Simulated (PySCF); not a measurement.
What TPSS and PBE0 cost for CAuF3I

CAuF3I has 6 atoms, and is taken here with a charge of +1 and with spin multiplicity 1. A run at the PBE0-D3(BJ)/def2-TZVP level (214 basis functions) finished in 13 s in PySCF, on 1 thread of an Arm Neoverse V1. Every run below took under a minute.

Neighbour distances: Au–F 2.28 Å, C–I 2.11 Å, C–F 1.31 to 1.42 Å. Single points, run with PySCF 2.14.0 (with in-house routines). Settings: def2-TZVP (214 functions); density fitting; core potential. Hardware for each run: 1 thread of an Arm Neoverse V1.

Method       Energy (hartree)  HOMO–LUMO gap (eV)  Wall time
TPSS-D3(BJ)  −770.77172        0.54                39 s
BHandHLYP    −770.57432        3.88                11 s
LC-ωPBE      −770.75211        7.06                31 s
PBE0-D3(BJ)  −770.57068        1.95                13 s

No ratio to TPSS-D3(BJ) is drawn for BHandHLYP, LC-ωPBE or PBE0-D3(BJ), since the runs differ in settings.

Times are wall-clock times, each measured once on a shared host, where other jobs can slow it. The results hold for the settings shown, and need not be converged.
